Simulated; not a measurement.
# K4ZnP2: results and run times by method

The system is a crystal of composition K4ZnP2. A run at the HSE06 level (7 atoms, 4×4×4 k mesh) took 80 s, on one NVIDIA H100 GPU and 2 threads of an AMD EPYC 7R13 (Zen 3). Every run below took under five minutes.

Cell: 7 atoms, space group R-3m, edges of 9.287 Å, angles of 35.3°, 34.15 Å³ per atom. Single points with forces and stress, computed with an electronic-structure code. Settings: no spin polarisation.

| Method | Basis | k mesh | Gap (eV) | Pressure (GPa) | Largest force (eV/Å) | Wall time | Hardware | Notes |
| --- | --- | --- | --- | --- | --- | --- | --- | --- |
| PBE | PAW, 420 eV | 6×6×6 | 1.00 | 0.6 | 0.257 | 9.3 s | 2 threads, AMD EPYC 7R13 (Zen 3) | also bands on a path |
| r²SCAN | PAW, 500 eV | 4×4×4 | 1.33 | 0.0 | 0.003 | 8.0 s | 2 threads, Arm Neoverse V2 |  |
| HSE06 | PAW, 420 eV | 4×4×4 | 1.63 | 0.3 | 0.153 | 80 s | 1 × NVIDIA H100 + 2 threads, AMD EPYC 7R13 (Zen 3) | also bands on a path and fields on a grid |
| PBE0 | PAW, 420 eV | 4×4×4 | 2.27 | 0.3 | 0.130 | 85 s | 1 × NVIDIA H100 + 2 threads, AMD EPYC 7R13 (Zen 3) | also bands on a path |

No ratio to PBE is drawn for r²SCAN, HSE06 or PBE0, since the runs differ in hardware and settings.

Starting cell: 7 atoms, space group R-3m, edges of 9.295 Å, angles of 35.5°, 34.53 Å³ per atom. Relaxations of cell and atoms, computed with an electronic-structure code. Settings: a 6×6×6 k mesh; no spin polarisation.

| Method | Basis | Relaxed volume (Å³/atom) | Gap (eV) | Wall time | Hardware | Notes |
| --- | --- | --- | --- | --- | --- | --- |
| PBE | PAW, 420 eV | 34.94 | 0.95 | 92 s | 1 thread, Arm Neoverse V2 | also fields on a grid |
| r²SCAN | PAW (an earlier set), 500 eV | 34.13 | 1.34 | 1.8 min | 2 threads, Intel Xeon Platinum 8259CL (Cascade Lake) |  |

No ratio is drawn from the two times, since the runs differ in hardware and settings.

The r²SCAN (relaxation) run was launched with `dft run input.yaml --threads 2 --pin off --max-ram 5632MiB --backend cpu --events-out ev --progress --plain --runs-dir out`.

Times are wall-clock times, each measured once on a shared host, where other jobs can slow it. Other jobs may have used the GPU too. The program was a development build of December 2026, and later builds may differ in speed. Gaps are read on the k mesh, which can miss the band edges. The results hold for the settings shown, and need not be converged.
